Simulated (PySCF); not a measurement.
# The cost of calculations on C6H7O2S

C6H7O2S (SMILES CCOc1ccoc1[S-]) has 16 atoms, and is taken here with a charge of −1 and with spin multiplicity 1. An NMR calculation at the PBE0/3-21G level (99 basis functions) needed 10 s in PySCF, on 1 thread of an Intel Xeon Platinum 8488C (Sapphire Rapids).

Neighbour distances: C–S 1.70 Å, C–O 1.36 to 1.41 Å, C–C 1.36 to 1.52 Å, C–H 1.07 to 1.10 Å. NMR calculations, run with PySCF 2.14.0 (with in-house routines). Settings: density fitting. Each one ran with 1 thread of an Intel Xeon Platinum 8488C (Sapphire Rapids).
- KT2 (pcSseg-1, 195 functions): 41 s; mean C shielding 86.5 ppm, mean H shielding 27.81 ppm, HOMO–LUMO gap 3.06 eV
- PBE0 (3-21G, 99 functions; also field gradients): 10 s; mean C shielding 117.7 ppm, mean H shielding 29.53 ppm, HOMO–LUMO gap 5.16 eV

No ratio is drawn from the two times, since the runs differ in settings.

Each time is the wall time of a single run on a shared host, where other jobs can slow it. The results hold for the settings shown, and need not be converged.
